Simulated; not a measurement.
# The cost of calculations on CH4AlF2Sn

CH4AlF2Sn has 9 atoms, and is taken here with a charge of +1 and with spin multiplicity 1. A run at the CCSD(T)/def2-SVP level (106 basis functions) took 16 s, on 2 threads of an Intel Xeon Platinum 8375C (Ice Lake). Every run below took under a minute.

Neighbour distances include: Al–Sn 3.23 Å, Sn–F 2.41 Å, Al–F 1.73 Å, Al–C 1.91 Å. Single points, run with an electronic-structure code. Settings: core potential. Hardware for each run: 2 threads of an Intel Xeon Platinum 8375C (Ice Lake).
- PBE0 (def2-TZVPD, 252 functions; also forces): 10 s; energy −696.59795 hartree, HOMO–LUMO gap 4.97 eV
- MP2 (def2-TZVPP, 241 functions; 12 frozen orbitals): 9.6 s; energy −695.43942 hartree, correlation energy −1.04866 hartree
- CCSD(T) (def2-SVP, 106 functions; 12 frozen orbitals): 16 s; energy −694.71919 hartree, correlation energy −0.71430 hartree

No ratio to PBE0/def2-TZVPD is drawn for MP2/def2-TZVPP or CCSD(T)/def2-SVP, since the runs differ in settings.

The CCSD(T)/def2-SVP run was launched with `dft run input.yaml --threads 2 --pin off --max-ram 4350MiB --events-out events.jsonl --progress --plain --runs-dir runs`.

Each time is the wall time of a single run on a host shared with other jobs, which makes it rough. The times of the program are those of a development build of December 2026. Unless noted, its times include a search for a lower state from other starts. Results belong to these settings; their convergence is not shown here.
